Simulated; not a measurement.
# InHSO at 2 levels of theory: results, times and hardware

InHSO (SMILES S[O][In]) has 4 atoms, and is taken here as neutral and with spin multiplicity 1. A run at the r²SCAN-D4/def2-SVP level (63 basis functions) took 2.4 s, on 1 thread of an Intel Xeon at 2.5 GHz (Skylake/Cascade Lake). Every run below took under ten seconds.

Neighbour distances: In–O 1.97 Å, S–O 1.65 Å, S–H 1.35 Å. Single points, computed with an electronic-structure code. Each one ran with 1 thread of an Intel Xeon at 2.5 GHz (Skylake/Cascade Lake).

| Method | Basis | Energy (hartree) | Wall time | Notes |
| --- | --- | --- | --- | --- |
| r²SCAN-D4 | def2-SVP (63 functions) | −663.97129 | 2.4 s | no search from other starts; core potential |
| HF | STO-3G (42 functions) | −6150.41943 | 1.0 s |  |

No cost ratio is given, since the runs differ in settings.

The r²SCAN-D4/def2-SVP run was launched with `dft run input.yaml --threads 1 --pin off --max-ram 2610MiB --events-out events.jsonl --progress --plain --runs-dir runs`.

Each time is the wall time of a single run on a host shared with other jobs, which makes it rough. The program was a development build of December 2026, and later builds may differ in speed. Unless noted, its times include a search for a lower state from other starts. Results belong to these settings; their convergence is not shown here.
